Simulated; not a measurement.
# Timings for CH3ClOZn: LDA, CCSD(T) and more

CH3ClOZn (SMILES [OH][Zn][CH2]Cl) has 7 atoms, and is taken here as neutral and with spin multiplicity 1. A run at the CCSD(T)/def2-TZVPP level (210 basis functions) needed 2.6 min, on 2 threads of an Arm Neoverse V2. Every run below took under five minutes.

Neighbour distances include: Zn–O 1.77 Å, Zn–C 1.93 Å, C–Cl 1.80 Å, O–H 0.96 Å. Single points, run with an electronic-structure code. Each one ran with 2 threads of an Arm Neoverse V2.

| Method | Basis | Energy (hartree) | Correlation energy (hartree) | HOMO–LUMO gap (eV) | Dipole (D) | Wall time | Notes |
| --- | --- | --- | --- | --- | --- | --- | --- |
| LDA | def2-TZVPP (210 functions) | −2349.52209 | – | 4.91 | – | 1.8 s |  |
| revPBE-D4 | def2-TZVPP (210 functions) | −2354.58389 | – | 4.91 | – | 2.8 s |  |
| B97M-V | def2-TZVPP (210 functions) | −2354.30702 | – | 5.24 | – | 14 s |  |
| r²SCAN-D4 | def2-TZVPP (210 functions) | −2354.70480 | – | 5.46 | 0.64 | 8.0 s | also forces |
| HSE06-D4 | def2-TZVPP (210 functions) | −2354.26745 | – | 6.21 | – | 5.5 s |  |
| PBE0-D4 | def2-TZVPP (210 functions) | −2354.28265 | – | 6.98 | – | 4.4 s |  |
| r²SCAN0-D4 | def2-TZVPP (210 functions) | −2354.64486 | – | 7.35 | – | 7.5 s |  |
| PBE-QIDH | def2-TZVPP (210 functions) | −2353.93381 | – | – | – | 8.0 s | 16 frozen orbitals |
| MP2 | def2-QZVPP (374 functions) | −2353.11432 | −1.20838 | – | – | 25 s | 16 frozen orbitals |
| RPA@PBE | def2-TZVPP (210 functions) | −2353.37940 | −1.60848 | – | – | 6.5 s | 16 frozen orbitals |
| CCSD(T) | def2-TZVPP (210 functions) | −2352.98283 | −1.13786 | – | – | 2.6 min | 16 frozen orbitals |

On like hardware and at like settings, PBE-QIDH/def2-TZVPP took about 4.5 times as long as LDA/def2-TZVPP, RPA@PBE/def2-TZVPP about 3.6 times and CCSD(T)/def2-TZVPP about 87 times. No ratio to LDA/def2-TZVPP is drawn for r²SCAN-D4/def2-TZVPP or MP2/def2-QZVPP, since the runs differ in settings.

The CCSD(T)/def2-TZVPP run was launched with `dft run in.yaml --threads 2 --pin off --events-out ev --progress --plain --max-ram 4352MiB`.

Times are wall-clock times, each measured once on a host shared with other jobs, which makes it rough. The times of the program are those of a development build of December 2026. Unless noted, its times include a search for a lower state from other starts. The results hold for the settings shown, and need not be converged.
